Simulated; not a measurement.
Timings for CH8GeO: LDA and PBE0

CH8GeO has 11 atoms, and is taken here as neutral and with spin multiplicity 1. A geometry optimisation at the PBE0-D4/def2-SVP level (100 basis functions) took 63 s, on 2 threads of an Arm Neoverse V1.

Neighbour distances at the start include: Ge–O 1.78 Å, Ge–C 1.95 Å, Ge–H 1.53 to 1.55 Å, O–H 0.96 Å. No bond of normal length joins CH6GeO and H2, which come within 2.01 Å. Geometry optimisation, computed with an electronic-structure code. Settings: def2-SVP (100 functions). PBE0-D4 took 63 s on 2 threads of an Arm Neoverse V1. Result: energy −2194.38570 hartree, dipole 2.31 D.

Neighbour distances at the start include: Ge–O 1.78 Å, Ge–C 1.93 Å, Ge–H 1.55 Å, O–H 0.98 Å. No bond of normal length joins CH6GeO and H2, which come within 2.21 Å. Geometry optimisation, computed with an electronic-structure code. Settings: def2-mTZVP (103 functions). LDA took 12 s on 2 threads of an Arm Neoverse V1. Result: energy −2191.02421 hartree, dipole 1.19 D.

The PBE0-D4/def2-SVP run was launched with:
    dft run input.yaml --threads 2 --pin off --max-ram 3072MiB --backend cpu --events-out ev --progress --plain --runs-dir out

Times are wall-clock times, each measured once on a shared host, where other jobs can slow it. The program was a development build of December 2026, and later builds may differ in speed. Unless noted, its times include a search for a lower state from other starts. Results belong to these settings; their convergence is not shown here.
